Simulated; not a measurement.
# Timings for Ca2OsN3: PBE and r²SCAN

The system is a periodic cell of composition Ca2OsN3. A run at the r²SCAN level (24 atoms, 7×7×3 k mesh) needed 4.8 min, on 2 threads of an Intel Xeon at 2.5 GHz (Skylake/Cascade Lake).

Cell: 24 atoms, space group Cmce, edges of 6.078, 6.078 and 12.047 Å, angles of 90°, 90° and 125.5°, 15.10 Å³ per atom. Single points with forces, stress, populations and field gradients, run with an electronic-structure code. Settings: no spin polarisation. Each run used 2 threads of an Intel Xeon at 2.5 GHz (Skylake/Cascade Lake).

| Method | Basis | k mesh | Gap (eV) | Pressure (GPa) | Largest force (eV/Å) | Wall time |
| --- | --- | --- | --- | --- | --- | --- |
| PBE | PAW, 420 eV | 6×6×3 | none | −1.0 | 0.237 | 2.1 min |
| r²SCAN | PAW, 500 eV | 7×7×3 | none | −3.7 | 0.517 | 4.8 min |

No ratio is drawn from the two times, since the runs differ in settings.

The r²SCAN run was launched with `dft run input.yaml --threads 2 --pin off --max-ram 5120MiB --backend cpu --events-out ev --progress --plain --runs-dir out`.

Each time is the wall time of a single run on a shared host, where other jobs can slow it. The times of the program are those of a development build of December 2026. The results hold for the settings shown, and need not be converged.
